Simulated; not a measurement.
# CH4NS at 6 levels of theory: results, times and hardware

CH4NS has 7 atoms, and is taken here with a charge of +1 and with spin multiplicity 1. A run at the CCSD(T)/def2-TZVPP level (160 basis functions) finished in 11 s, on 2 threads of an Intel Xeon 6975P-C (Granite Rapids).

Neighbour distances: C–N 1.15 Å, S–H 1.35 to 1.36 Å, N–H 1.00 Å. No bond of normal length joins CHN and H3S, which come within 2.76 Å. Single points, computed with an electronic-structure code. Settings: def2-TZVPP (160 functions). Each one ran with 2 threads of an Intel Xeon 6975P-C (Granite Rapids).

| Method | Energy (hartree) | Correlation energy (hartree) | HOMO–LUMO gap (eV) | Wall time | Notes |
| --- | --- | --- | --- | --- | --- |
| PBE-D4 | −492.86408 | – | – | 1.1 s |  |
| r²SCAN-D4 | −493.06573 | – | – | 1.7 s |  |
| B3LYP-D4 | −493.18080 | – | – | 1.6 s |  |
| PBE0-D4 | −492.89800 | – | 8.16 | 1.5 s |  |
| ωB97M-V | −493.09047 | – | – | 4.1 s |  |
| CCSD(T) | −492.49378 | −0.58578 | – | 11 s | 7 frozen orbitals |

At the same numerical settings on the same kind of machine, r²SCAN-D4 took about 1.5 times as long as PBE-D4, ωB97M-V about 3.6 times and CCSD(T) about 9.6 times.

The CCSD(T) run was launched with `dft run in.yaml --threads 2 --pin off --events-out ev --progress --plain --max-ram 4352MiB`.

Times are wall-clock times, each measured once on a shared host, where other jobs can slow it. The times of the program are those of a development build of December 2026. Unless noted, its times include a search for a lower state from other starts. The results hold for the settings shown, and need not be converged.
